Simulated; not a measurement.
The cost of calculations on C2H4FGaO

C2H4FGaO has 9 atoms, and is taken here as neutral and with spin multiplicity 1. A run at the CCSD(T)/def2-TZVPP level (228 basis functions) needed 42 s, on 4 threads of an Intel Xeon 6975P-C (Granite Rapids). Every run below took under a minute.

Neighbour distances include: C–F 1.33 Å, C–O 1.35 Å, C–C 1.34 Å, Ga–H 1.71 Å. No bond of normal length joins C2H3FO and GaH, which come within 2.36 Å. Single points, computed with an electronic-structure code. Hardware for each run: 4 threads of an Intel Xeon 6975P-C (Granite Rapids).

Method      Basis                       Energy (hartree)  Correlation energy (hartree)  HOMO–LUMO gap (eV)  Dipole (D)  Wall time  Notes
LDA         def2-TZVPP (228 functions)  −2173.65309       –                             2.44                –           0.80 s
BLYP-D4     def2-TZVPP (228 functions)  −2178.61944       –                             2.54                –           1.1 s
B97M-V      def2-TZVPP (228 functions)  −2178.14909       –                             2.78                –           3.9 s
r²SCAN-D4   def2-TZVPP (228 functions)  −2178.43783       –                             2.93                2.21        2.3 s      also forces
HSE06-D4    def2-TZVPP (228 functions)  −2178.04443       –                             3.48                –           1.8 s
PBE0-D4     def2-TZVPP (228 functions)  −2178.05701       –                             4.24                –           1.5 s
r²SCAN0-D4  def2-TZVPP (228 functions)  −2178.37451       –                             4.47                –           2.3 s
B2PLYP      def2-TZVPP (228 functions)  −2178.03683       –                             –                   –           3.1 s      13 frozen orbitals
MP2         def2-QZVPP (437 functions)  −2177.03454       −1.33754                      –                   –           14 s       13 frozen orbitals
RPA@PBE     def2-TZVPP (228 functions)  −2177.17259       −1.60225                      –                   –           3.0 s      13 frozen orbitals
CCSD(T)     def2-TZVPP (228 functions)  −2176.73265       −1.08703                      –                   –           42 s       13 frozen orbitals

With matching settings and hardware, B2PLYP/def2-TZVPP took about 2.8 times as long as BLYP-D4/def2-TZVPP, RPA@PBE/def2-TZVPP about 2.7 times and CCSD(T)/def2-TZVPP about 38 times. No ratio to BLYP-D4/def2-TZVPP is drawn for r²SCAN-D4/def2-TZVPP or MP2/def2-QZVPP, since the runs differ in settings.

The CCSD(T)/def2-TZVPP run was launched with:
    dft run in.yaml --threads 4 --pin off --events-out ev --progress --plain --max-ram 10444MiB

Times are wall-clock times, each measured once on a host shared with other jobs, which makes it rough. The program was a development build of December 2026, and later builds may differ in speed. Unless noted, its times include a search for a lower state from other starts. The results hold for the settings shown, and need not be converged.
